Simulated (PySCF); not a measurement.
# ErN2H6 at 4 levels of theory: results, times and hardware

ErN2H6 has 9 atoms, and is taken here with a charge of +3 and with spin multiplicity 1. A run at the B3LYP level (91 basis functions) finished in 5.7 s in PySCF, on 2 threads of an Intel Xeon Platinum 8488C (Sapphire Rapids), building on an earlier run. Every run below took under ten seconds.

Neighbour distances: Er–N 2.34 Å, N–H 1.05 Å. Single points with forces, run with PySCF 2.14.0. Settings: Er lcecp-1-SVP with ECP57, N def2-SVP, H def2-SVP (91 functions); density fitting; 11 f electrons in the core, outside the multiplicity; started from an earlier run. Hardware for each run: 2 threads of an Intel Xeon Platinum 8488C (Sapphire Rapids).

| Method | Energy (hartree) | HOMO–LUMO gap (eV) | Wall time |
| --- | --- | --- | --- |
| revPBE | −150.10855 | 5.42 | 6.3 s |
| HF | −149.05314 | 14.67 | 1.8 s |
| B3LYP | −150.12212 | 7.11 | 5.7 s |
| TPSSh | −150.10935 | 6.69 | 9.2 s |

No ratio to revPBE is drawn for B3LYP or TPSSh, because of a start from an earlier run.

The B3LYP run was launched with `OMP_NUM_THREADS=2 python run.py`.

Times are wall-clock times, each measured once on a shared host, where other jobs can slow it. Results belong to these settings; their convergence is not shown here.
